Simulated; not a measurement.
# HfI3Cl: results and run times by method

HfI3Cl (SMILES [Cl][Hf]([I])([I])[I]) has 5 atoms, and is taken here as neutral and with spin multiplicity 3, which need not be its ground state. A run at the PBE0-D3(BJ)/def2-TZVPP level (248 basis functions) finished in 6.9 min, on 4 threads of an Arm Neoverse V2. Every run below took under ten minutes.

Neighbour distances: Hf–I 2.68 Å, Hf–Cl 2.31 Å. Single points with forces, run with an electronic-structure code. Settings: unrestricted; core potential. Each run used 4 threads of an Arm Neoverse V2.

| Method | Basis | Energy (hartree) | Dipole (D) | Wall time |
| --- | --- | --- | --- | --- |
| revPBE | def2-SVPD (167 functions) | −1401.41690 | 1.48 | 2.8 min |
| PBE0-D3(BJ) | def2-TZVPP (248 functions) | −1401.40513 | 1.51 | 6.9 min |

No cost ratio is given, since the runs differ in settings.

The PBE0-D3(BJ)/def2-TZVPP run was launched with `dft run in.yaml --threads 4 --pin off --events-out ev --progress --plain --max-ram 11315MiB`.

Times are wall-clock times, each measured once on a shared host, where other jobs can slow it. The times of the program are those of a development build of December 2026. Unless noted, its times include a search for a lower state from other starts. The results hold for the settings shown, and need not be converged.
